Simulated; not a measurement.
# How long does CCSD(T) take for Si2NH6SCl?

Si2NH6SCl (SMILES [SiH3]N[SiH](S)Cl) has 11 atoms, and is taken here as neutral and with spin multiplicity 1. A run at the CCSD(T)/def2-SVP level (116 basis functions) finished in 6.6 s, on 2 threads of an Intel Xeon 6975P-C (Granite Rapids). Every run below took under ten seconds.

Neighbour distances include: Si–Cl 2.07 Å, Si–S 2.14 Å, Si–N 1.72 to 1.75 Å, S–H 1.35 Å. Single points, computed with an electronic-structure code. Each run used 2 threads of an Intel Xeon 6975P-C (Granite Rapids).
- MP2 (def2-TZVPP, 283 functions; 21 frozen orbitals): 7.5 s; energy −1493.88335 hartree, correlation energy −0.82336 hartree
- CCSD(T) (def2-SVP, 116 functions; 21 frozen orbitals): 6.6 s; energy −1493.19237 hartree, correlation energy −0.71037 hartree

No ratio is drawn from the two times, since the runs differ in settings.

Another geometry was used too. Neighbour distances include: Si–Cl 2.01 Å, Si–S 2.15 Å, Si–N 1.72 to 1.74 Å, S–H 1.32 Å. Single point, run with an electronic-structure code. Settings: def2-SVP (116 functions); no search from other starts. r²SCAN-D4 took 1.6 s on 2 threads of an Intel Xeon 6975P-C (Granite Rapids). Result: energy −1495.22883 hartree, HOMO–LUMO gap 6.36 eV.

The CCSD(T)/def2-SVP run was launched with `dft run input.yaml --threads 2 --pin off --max-ram 5220MiB --events-out events.jsonl --progress --plain --runs-dir runs`.

Times are wall-clock times, each measured once on a host shared with other jobs, which makes it rough. The times of the program are those of a development build of December 2026. Unless noted, its times include a search for a lower state from other starts. Results belong to these settings; their convergence is not shown here.
